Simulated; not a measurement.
# The cost of calculations on As3P5

As3P5 has 8 atoms, and is taken here with a charge of −1 and with spin multiplicity 4, which need not be its ground state. A run at the MP2/def2-SVPD level (234 basis functions) needed 34 s, on 4 threads of an Arm Neoverse V2, building on an earlier run. Every run below took under five minutes.

Neighbour distances: As–As 2.44 to 2.53 Å, As–P 2.32 to 2.35 Å, P–P 2.19 to 2.28 Å. Single points, computed with an electronic-structure code. Settings: unrestricted; no search from other starts. Each one ran with 4 threads of an Arm Neoverse V2.

| Method | Basis | Energy (hartree) | Correlation energy (hartree) | Wall time | Notes |
| --- | --- | --- | --- | --- | --- |
| PBE-D4 | def2-TZVPD (377 functions) | −8412.90085 | – | 26 s | started from an earlier run |
| r²SCAN-D4 | def2-TZVPD (377 functions) | −8414.49063 | – | 66 s | started from an earlier run |
| HF | 6-31G (146 functions) | −8405.06652 | – | 11 s |  |
| LC-ωPBE | def2-TZVPD (377 functions) | −8413.11116 | – | 54 s | started from an earlier run |
| PBE0-D4 | def2-TZVPD (377 functions) | −8413.20408 | – | 68 s | started from an earlier run |
| r²SCAN0-D4 | def2-TZVPD (377 functions) | −8414.41529 | – | 1.7 min | started from an earlier run |
| MP2 | def2-SVPD (234 functions) | −8406.34511 | −1.29561 | 34 s | 52 frozen orbitals; started from an earlier run |

No ratio to PBE-D4/def2-TZVPD is drawn for the higher levels, because of different settings or a start from an earlier run.

The MP2/def2-SVPD run was launched with `dft run in.yaml --threads 4 --pin off --events-out ev --progress --plain --max-ram 6963MiB`.

Each time is the wall time of a single run on a shared host, where other jobs can slow it. The program was a development build of December 2026, and later builds may differ in speed. Results belong to these settings; their convergence is not shown here.
